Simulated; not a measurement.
CH4BSi: results and run times by method

CH4BSi has 7 atoms, and is taken here as neutral and with spin multiplicity 2. A run at the CCSD(T)/def2-TZVPP level (160 basis functions) needed 60 s, on 2 threads of an Arm Neoverse V2. Every run below took under five minutes.

Neighbour distances: Si–C 1.66 Å, B–Si 1.93 Å, C–H 1.07 Å, B–H 1.19 to 1.27 Å. Single points, run with an electronic-structure code. Settings: def2-TZVPP (160 functions); unrestricted. Each one ran with 2 threads of an Arm Neoverse V2.

Method     Energy (hartree)  Correlation energy (hartree)  Wall time  Notes
PBE-D4     −354.47158        –                             4.6 s
r²SCAN-D4  −354.64728        –                             10 s
B3LYP-D4   −354.75095        –                             5.5 s
PBE0-D4    −354.50555        –                             5.5 s
ωB97M-V    −354.64949        –                             29 s
CCSD(T)    −354.10026        −0.42566                      60 s       7 frozen orbitals

No ratio to PBE-D4 is drawn for the higher levels, because of different settings or searches for a lower state. ⟨S²⟩ of the unrestricted determinant reaches 1.01, against 0.75 for a pure spin state. The T1 diagnostic reaches 0.045, so coupled cluster is less dependable here than usual.

The CCSD(T) run was launched with:
    dft run in.yaml --threads 2 --pin off --events-out ev --progress --plain --max-ram 4352MiB

Each time is the wall time of a single run on a host shared with other jobs, which makes it rough. The program was a development build of December 2026, and later builds may differ in speed. Unless noted, its times include a search for a lower state from other starts. The results hold for the settings shown, and need not be converged.
